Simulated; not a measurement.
# Timings for CH3NO3Ru: PBE, PBE0 and more

CH3NO3Ru has 9 atoms, and is taken here as neutral and with spin multiplicity 3, which need not be its ground state. A run at the PBE0-D4/def2-TZVP level (213 basis functions) needed 19 s, on 4 threads of an Arm Neoverse V2. Every run below took under five minutes.

Neighbour distances: Ru–O 1.70 Å, Ru–N 1.70 Å, C–N 1.40 Å, C–H 1.11 Å. Single points, run with an electronic-structure code. Settings: def2-TZVP (213 functions); unrestricted; no search from other starts; core potential. Each run used 4 threads of an Arm Neoverse V2.

| Method | Energy (hartree) | Wall time | Notes |
| --- | --- | --- | --- |
| PBE-D4 | −414.98972 | 13 s | started from an earlier run |
| r²SCAN-D4 | −415.16103 | 90 s | started from an earlier run |
| PBE0-D4 | −414.86315 | 19 s |  |

No ratio to PBE-D4 is drawn for r²SCAN-D4 or PBE0-D4, because of different settings or a start from an earlier run.

The PBE0-D4 run was launched with `dft run in.yaml --threads 4 --pin off --events-out ev --progress --plain --max-ram 4787MiB`.

Each time is the wall time of a single run on a shared host, where other jobs can slow it. The program was a development build of December 2026, and later builds may differ in speed. The results hold for the settings shown, and need not be converged.
